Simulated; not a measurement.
# SrIn31O47: results and run times by method

The system is a supercell of composition SrIn31O47 with a charge of +1 per cell. A run at the HSE06 level (79 atoms, 1×1×1 k mesh) finished in 2.9 min, on 8 threads of an Intel Xeon at 2.7 GHz, building on an earlier run. Every run below took under five minutes.

Cell: 79 atoms, edges of 10.289 Å, angles of 90°, 13.79 Å³ per atom. Single points with forces, computed with an electronic-structure code. Settings: no spin polarisation.
- PBE (plane waves to 420 eV with PAW (an earlier set); 2×2×2 shifted mesh; started from an earlier run; also populations and analysis of states): 72 s on 8 threads of an Intel Xeon at 2.7 GHz; gap 1.83 eV, largest force 0.079 eV/Å
- r²SCAN (plane waves to 500 eV with PAW (an earlier set); 1×1×1 mesh): 24 s on 8 threads of an Intel Xeon at 2.7 GHz; gap 1.27 eV, largest force 0.242 eV/Å
- HSE06 (plane waves to 420 eV with PAW (an earlier set); 1×1×1 mesh; started from an earlier run; also populations and analysis of states): 2.9 min on 8 threads of an Intel Xeon at 2.7 GHz; gap 2.22 eV, largest force 0.329 eV/Å
- HSE06 (plane waves to 420 eV with PAW (an earlier set); 1×1×1 mesh; started from an earlier run; also populations and analysis of states): 16 s on one NVIDIA H100 GPU and 4 threads of an AMD EPYC 7R13 (Zen 3); gap 2.22 eV, largest force 0.329 eV/Å

No ratio to PBE is drawn for r²SCAN, HSE06 (CPU) or HSE06 (GPU), since the runs differ in hardware or settings.

The HSE06 (CPU) run was launched with `dft run input.yaml --threads 8 --pin off --max-ram 19783MiB --backend cpu --events-out ev --progress --plain --runs-dir out`.

Each time is the wall time of a single run on a host shared with other jobs, which makes it rough. Other jobs may have used the GPU too. The program was a development build of December 2026, and later builds may differ in speed. Gaps lie between the cell's highest filled and lowest empty level on the k mesh. The results hold for the settings shown, and need not be converged.
